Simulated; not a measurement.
# The cost of calculations on Bi4SeSO4

The system is a crystal of composition Bi4SeSO4. A run at the HSE06 level (10 atoms, 4×4×2 k mesh) finished in 51 s, on one NVIDIA H100 GPU and 2 threads of an AMD EPYC 7R13 (Zen 3). Every run below took under five minutes.

Cell: 10 atoms, space group C2/m, edges of 6.611, 6.611 and 7.703 Å, angles of 106.6°, 106.6° and 33.9°, 17.91 Å³ per atom. Single points with forces, stress and bands on a path, run with an electronic-structure code. Settings: no spin polarisation.

| Method | Basis | k mesh | Gap (eV) | Pressure (GPa) | Largest force (eV/Å) | Wall time | Hardware | Notes |
| --- | --- | --- | --- | --- | --- | --- | --- | --- |
| PBE | PAW, 420 eV | 8×8×4 | 0.69 | 4.5 | 0.422 | 27 s | 2 threads, AMD EPYC 7R13 (Zen 3) |  |
| r²SCAN | PAW, 500 eV | 8×8×4 | 1.07 | 1.3 | 0.009 | 44 s | 2 threads, AMD EPYC 7R13 (Zen 3) |  |
| HSE06 | PAW, 420 eV | 4×4×2 | 1.36 | −0.2 | 0.150 | 51 s | 1 × NVIDIA H100 + 2 threads, AMD EPYC 7R13 (Zen 3) | also fields on a grid |
| PBE0 | PAW, 420 eV | 4×4×2 | 2.02 | −0.3 | 0.163 | 45 s | 1 × NVIDIA H100 + 2 threads, AMD EPYC 7R13 (Zen 3) |  |

No ratio to PBE is drawn for r²SCAN, HSE06 or PBE0, since the runs differ in hardware or settings.

Starting cell: 10 atoms, space group C2/m, edges of 6.616, 6.616 and 7.725 Å, angles of 106.7°, 106.7° and 34°, 18.01 Å³ per atom. Relaxation of cell and atoms, run with an electronic-structure code. Settings: plane waves to 500 eV with PAW; a 6×6×4 k mesh; no spin polarisation. r²SCAN+rVV10 took 2.8 min on 2 threads of an AMD EPYC 7R13 (Zen 3). Result: relaxed volume 17.91 Å³/atom, gap 1.05 eV.

The r²SCAN+rVV10 run was launched with `dft run input.yaml --threads 2 --pin off --max-ram 18432MiB --backend cpu --events-out ev --progress --plain --runs-dir out`.

Times are wall-clock times, each measured once on a shared host, where other jobs can slow it. Other jobs may have used the GPU too. The program was a development build of December 2026, and later builds may differ in speed. Gaps are read on the k mesh, which can miss the band edges. Results belong to these settings; their convergence is not shown here.
